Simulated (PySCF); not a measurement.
# C8H5F3: results and run times by method

C8H5F3 (SMILES FC(F)=C(F)c1ccccc1) has 16 atoms, and is taken here as neutral and with spin multiplicity 1. An NMR calculation at the PBE0/pcSseg-1 level (212 basis functions) needed 29 s in PySCF, on 2 threads of an Intel Xeon Platinum 8259CL (Cascade Lake). Every run below took under five minutes.

Neighbour distances: C–F 1.31 to 1.34 Å, C–C 1.34 to 1.46 Å, C–H 1.09 Å. NMR calculations, computed with PySCF 2.14.0 (with in-house routines). Settings: density fitting. Each one ran with 2 threads of an Intel Xeon Platinum 8259CL (Cascade Lake).
- PBE (pcSseg-2, 466 functions): 2.1 min; mean C shielding 40.5 ppm, mean H shielding 23.59 ppm, HOMO–LUMO gap 3.58 eV
- PBE0 (pcSseg-1, 212 functions; also field gradients): 29 s; mean C shielding 48.2 ppm, mean H shielding 23.69 ppm, HOMO–LUMO gap 5.47 eV

No cost ratio is given, since the runs differ in settings.

Times are wall-clock times, each measured once on a host shared with other jobs, which makes it rough. Results belong to these settings; their convergence is not shown here.
